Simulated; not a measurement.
# C6H6N2: results and run times by method

C6H6N2 (SMILES C#Cc1c[nH]c(C)n1) has 14 atoms, and is taken here as neutral and with spin multiplicity 1. A run at the CCSD(T)/def2-SVP level (142 basis functions) finished in 73 s, on 2 threads of an Arm Neoverse V1. Every run below took under five minutes.

Neighbour distances: C–N 1.31 to 1.38 Å, C–C 1.22 to 1.49 Å, N–H 1.01 Å, C–H 1.07 to 1.10 Å. Single points, computed with an electronic-structure code. Each one ran with 2 threads of an Arm Neoverse V1.
- MP2 (def2-TZVPP, 332 functions; 8 frozen orbitals): 25 s; energy −341.00194 hartree, correlation energy −1.34428 hartree
- CCSD(T) (def2-SVP, 142 functions; 8 frozen orbitals): 73 s; energy −340.47325 hartree, correlation energy −1.19371 hartree

No ratio is drawn from the two times, since the runs differ in settings.

Another geometry was used too. Neighbour distances: C–N 1.30 to 1.37 Å, C–C 1.20 to 1.48 Å, N–H 1.01 Å, C–H 1.05 to 1.09 Å. Single point, computed with an electronic-structure code. Settings: def2-SVP (142 functions); no search from other starts. r²SCAN-D4 took 3.6 s on 2 threads of an Arm Neoverse V1. Result: energy −341.23986 hartree, HOMO–LUMO gap 4.74 eV.

The CCSD(T)/def2-SVP run was launched with `dft run input.yaml --threads 2 --pin off --max-ram 5220MiB --events-out events.jsonl --progress --plain --runs-dir runs`.

Each time is the wall time of a single run on a host shared with other jobs, which makes it rough. The times of the program are those of a development build of December 2026. Unless noted, its times include a search for a lower state from other starts. Results belong to these settings; their convergence is not shown here.
